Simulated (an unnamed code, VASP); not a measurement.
# How long does r²SCAN0 take for ScTe?

The system is a crystal of composition ScTe. A run at the r²SCAN0 level (4 atoms, 5×5×3 k mesh) took 77 min in VASP, with 1 MPI rank on an AMD EPYC 7R13 (Zen 3).

Cell: 4 atoms, space group P6_3/mmc, edges of 4.122, 4.122 and 6.735 Å, angles of 90°, 90° and 120°, 24.78 Å³ per atom. Single points with forces and stress, run with VASP 6.6.1. Settings: no spin polarisation.

| Method | Basis | k mesh | Gap (eV) | Pressure (GPa) | Wall time | Hardware |
| --- | --- | --- | --- | --- | --- | --- |
| PBE | PAW (Sc_sv, Te), 520 eV | 12×12×6 | none | 3.1 | 3.6 min | 1 MPI rank, Intel Xeon Platinum 8488C (Sapphire Rapids) |
| r²SCAN | PAW (Sc_sv, Te), 520 eV | 7×7×4 | none | 3.1 | 3.3 min | 1 MPI rank, AMD EPYC 7R13 (Zen 3) |
| r²SCAN0 | PAW (Sc_sv, Te), 440 eV | 5×5×3 | 0.99 | 2.0 | 77 min | 1 MPI rank, AMD EPYC 7R13 (Zen 3) |

No ratio to PBE is drawn for r²SCAN or r²SCAN0, since the runs differ in hardware and settings. The times of r²SCAN and r²SCAN0 include a first step with PBE, which took 35 s and 18 s. A busy host probably lengthened the run of r²SCAN0.

Starting cell: 4 atoms, space group P6_3/mmc, edges of 4.073, 4.073 and 6.899 Å, angles of 90°, 90° and 120°, 24.78 Å³ per atom. Relaxations at fixed volume, computed with the unnamed code. Settings: a 6×6×4 k mesh; no spin polarisation. Each run used 4 threads of an Arm Neoverse V1.

| Method | Basis | Gap (eV) |
| --- | --- | --- |
| BLYP | PAW, 420 eV | none |
| r²SCAN+rVV10 | PAW, 500 eV | none |

Each step of the r²SCAN0 run was launched with `mpirun -np 1 vasp_std > vasp.out`.

Times are wall-clock times, each measured once on a host shared with other jobs, which makes it rough. The unnamed code was a development build of December 2026. Gaps are read on the k mesh, which can miss the band edges. The results hold for the settings shown, and need not be converged.
